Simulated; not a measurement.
# MgNH5OClF: results and run times by method

MgNH5OClF has 10 atoms, and is taken here as neutral and with spin multiplicity 1. A geometry optimisation at the B3LYP-D4/def2-SVP level (103 basis functions) finished in 68 s, on 2 threads of an Arm Neoverse V1. Every run below took under five minutes.

Neighbour distances at the start: Mg–Cl 2.19 Å, Mg–F 1.91 Å, O–H 0.97 Å, N–H 1.02 Å. No bond of normal length joins MgClF, NH3 and H2O, which come within 2.17 Å. Geometry optimisation, computed with an electronic-structure code. Settings: def2-SVP (103 functions). B3LYP-D4 took 68 s on 2 threads of an Arm Neoverse V1. Result: energy −892.96645 hartree, dipole 5.07 D.

Neighbour distances at the start: Mg–Cl 2.19 Å, Mg–F 1.92 Å, O–H 0.98 Å, N–H 1.03 Å. No bond of normal length joins MgClF, NH3 and H2O, which come within 2.17 Å. Geometry optimisation, run with an electronic-structure code. Settings: def2-SVP (103 functions). PBE-D4 took 17 s on 2 threads of an Intel Xeon Platinum 8375C (Ice Lake). Result: energy −892.36010 hartree, dipole 4.95 D.

The B3LYP-D4 run was launched with `dft run input.yaml --threads 2 --pin off --max-ram 3072MiB --backend cpu --events-out ev --progress --plain --runs-dir out`.

Each time is the wall time of a single run on a shared host, where other jobs can slow it. The program was a development build of December 2026, and later builds may differ in speed. Unless noted, its times include a search for a lower state from other starts. The results hold for the settings shown, and need not be converged.
